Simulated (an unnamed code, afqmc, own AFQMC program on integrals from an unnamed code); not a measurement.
AlGeH: results and run times by method

AlGeH has 3 atoms, and is taken here as neutral and with spin multiplicity 3, which need not be its ground state. A run at the CCSD(T)/def2-QZVPP level (189 basis functions) needed 6.0 s in the unnamed code, on one NVIDIA H100 GPU and 1 thread of an AMD EPYC 7R13 (Zen 3).

Neighbour distances: Al–Ge 2.39 Å, Al–H 1.60 Å. Single points, run with the unnamed code. Settings: unrestricted.

Method    Basis                       Energy (hartree)  Correlation energy (hartree)  Wall time  Hardware                                           Notes
PBE       cc-pVDZ (50 functions)      −2319.48650       –                             1.7 s      1 thread, Arm Neoverse V1
r²SCAN    cc-pVDZ (50 functions)      −2319.89636       –                             4.1 s      1 thread, Arm Neoverse V1
HF        cc-pVDZ (50 functions)      −2317.78944       –                             0.96 s     1 thread, Arm Neoverse V1
B3LYP     cc-pVDZ (50 functions)      −2320.00488       –                             2.1 s      1 thread, Arm Neoverse V1
HSE06     cc-pVDZ (50 functions)      −2319.55593       –                             2.5 s      1 thread, Arm Neoverse V1
PBE0      cc-pVDZ (50 functions)      −2319.56088       –                             2.2 s      1 thread, Arm Neoverse V1
B2PLYP    cc-pVDZ (50 functions)      −2319.39662       –                             2.2 s      1 thread, Arm Neoverse V1                          19 frozen orbitals
MP2       cc-pVDZ (50 functions)      −2317.89951       −0.11007                      3.4 s      1 thread, Arm Neoverse V1                          19 frozen orbitals; no search from other starts; also forces
RPA@PBE   cc-pVDZ (50 functions)      −2318.00761       −0.24393                      3.0 s      1 thread, Arm Neoverse V1                          19 frozen orbitals
CCSD(T)   cc-pVDZ (50 functions)      −2317.93458       −0.14513                      2.2 s      1 thread, Arm Neoverse V1                          19 frozen orbitals
CCSD(T)   def2-QZVPP (189 functions)  −2318.05262       −0.17897                      6.0 s      1 × NVIDIA H100 + 1 thread, AMD EPYC 7R13 (Zen 3)  19 frozen orbitals
CCSDT(Q)  cc-pVDZ (50 functions)      −2317.93646       −0.14702                      8.0 s      1 thread, Arm Neoverse V1                          19 frozen orbitals
CCSDTQ    cc-pVDZ (50 functions)      −2317.93649       −0.14704                      15 s       1 × NVIDIA H100 + 1 thread, AMD EPYC 7R13 (Zen 3)  19 frozen orbitals

No ratio to PBE/cc-pVDZ is drawn for the higher levels, because of different hardware or settings or searches for a lower state. CCSDTQ/cc-pVDZ lies 1.91 millihartree below CCSD(T)/cc-pVDZ.

The geometry is the same as above. Single point, run with afqmc (an in-house AFQMC program). Settings: cc-pVDZ (50 functions); unrestricted; 8 correlated electrons; integrals made beforehand. AFQMC/HF (phaseless, with the HF trial state; statistical error 0.57 millihartree) result: energy −2317.93480 hartree.

The CCSD(T)/def2-QZVPP run was launched with:
    dft run in.yaml --threads 1 --pin off --events-out ev --progress --plain --max-ram 24576MiB --backend cuda --devices 0, --max-vram 18GiB

Each time is the wall time of a single run on a host shared with other jobs, which makes it rough. Other jobs may have used the GPU too. The times of the unnamed code are those of a development build of December 2026. Unless noted, its times include a search for a lower state from other starts. Results belong to these settings; their convergence is not shown here.
